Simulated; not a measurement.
# What HF and r²SCAN cost for CH5Cl2FGeSi

CH5Cl2FGeSi (SMILES C[SiH](Cl)[GeH]([F])[Cl]) has 11 atoms, and is taken here as neutral and with spin multiplicity 1. A run at the r²SCAN-D4/def2-SVP level (139 basis functions) took 1.9 s, on 2 threads of an AMD EPYC 9R45 (Zen 5). Every run below took under ten seconds.

Neighbour distances include: Ge–Cl 2.12 Å, Ge–Si 2.40 Å, Ge–F 1.80 Å, Si–Cl 2.01 Å. Single points, run with an electronic-structure code. Each run used 2 threads of an AMD EPYC 9R45 (Zen 5).
- r²SCAN-D4 (def2-SVP, 139 functions; no search from other starts): 1.9 s; energy −3427.09501 hartree
- HF (STO-3G, 60 functions): 0.34 s; energy −3385.03423 hartree

No ratio is drawn from the two times, since the runs differ in settings.

The r²SCAN-D4/def2-SVP run was launched with `dft run input.yaml --threads 2 --pin off --max-ram 4350MiB --events-out events.jsonl --progress --plain --runs-dir runs`.

Each time is the wall time of a single run on a host shared with other jobs, which makes it rough. The program was a development build of December 2026, and later builds may differ in speed. Unless noted, its times include a search for a lower state from other starts. The results hold for the settings shown, and need not be converged.
